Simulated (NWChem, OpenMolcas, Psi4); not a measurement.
# How long does CCSD(T) take for CH5BClNO?

CH5BClNO has 10 atoms, and is taken here with a charge of +1 and with spin multiplicity 2. A run at the CCSD(T)/6-31G* level (84 basis functions) took 2.1 min in OpenMolcas, on 1 thread of an AMD EPYC 7R43 (Zen 3).

Neighbour distances include: B–Cl 1.78 Å, C–O 1.41 Å, B–N 1.39 Å, B–C 1.58 Å. Single points, run with OpenMolcas 26.06. Settings: 6-31G* (84 functions). Each run used 1 thread of an AMD EPYC 7R43 (Zen 3).

| Method | Energy (hartree) | Wall time | Notes |
| --- | --- | --- | --- |
| BLYP | −655.77717 | 94 s | unrestricted |
| PBE | −655.42008 | 96 s | unrestricted |
| M06-L | −655.81653 | 1.9 min | unrestricted |
| r²SCAN | −655.70275 | 2.9 min | unrestricted |
| HF | −653.99432 | 22 s | unrestricted |
| B3LYP | −655.85439 | 96 s | unrestricted |
| M06-2X | −655.71776 | 2.6 min | unrestricted |
| PBE0 | −655.45846 | 83 s | unrestricted |
| CCSD(T) | −654.70346 | 2.1 min | 9 frozen orbitals; restricted open-shell |

With matching settings and hardware, r²SCAN took about 1.8 times as long as PBE, and PBE0 about 0.87 times. A ratio under one can come from fewer iterations or a quieter host. No ratio to PBE is drawn for CCSD(T), since the runs differ in settings.

The geometry is the same as above. Single points, run with Psi4 1.11. Settings: unrestricted.

| Method | Basis | Energy (hartree) | Hardware | Notes |
| --- | --- | --- | --- | --- |
| B3LYP | 6-31G* (89 functions) | −655.86095 | 1 thread, Intel Xeon Platinum 8259CL (Cascade Lake) | Cartesian functions; also forces |
| B2PLYP | 6-31G* (84 functions) | −655.46941 | 1 thread, Intel Xeon 6975P-C (Granite Rapids) | 9 frozen orbitals; density fitting for correlation |

The geometry is the same as above. Single points, run with NWChem 7.3.0. Settings: unrestricted.

| Method | Basis | Energy (hartree) | Correlation energy (hartree) | Hardware | Notes |
| --- | --- | --- | --- | --- | --- |
| HF | 6-31G* (84 functions) | −653.99432 | – | 1 thread, Intel Xeon Platinum 8375C (Ice Lake) |  |
| B3LYP | 6-31G* (89 functions) | −655.86095 | – | 1 thread, AMD EPYC 9R45 (Zen 5) | Cartesian functions |
| MP2 | 6-31G* (84 functions) | −654.62510 | −0.63078 | 1 thread, Intel Xeon Platinum 8375C (Ice Lake) | 9 frozen orbitals |

No ratio to HF is drawn for B3LYP or MP2, since the runs differ in hardware or settings.

The CCSD(T) run was launched with `pymolcas job.inp > job.log`.

Times are wall-clock times, each measured once on a shared host, where other jobs can slow it. Results belong to these settings; their convergence is not shown here.
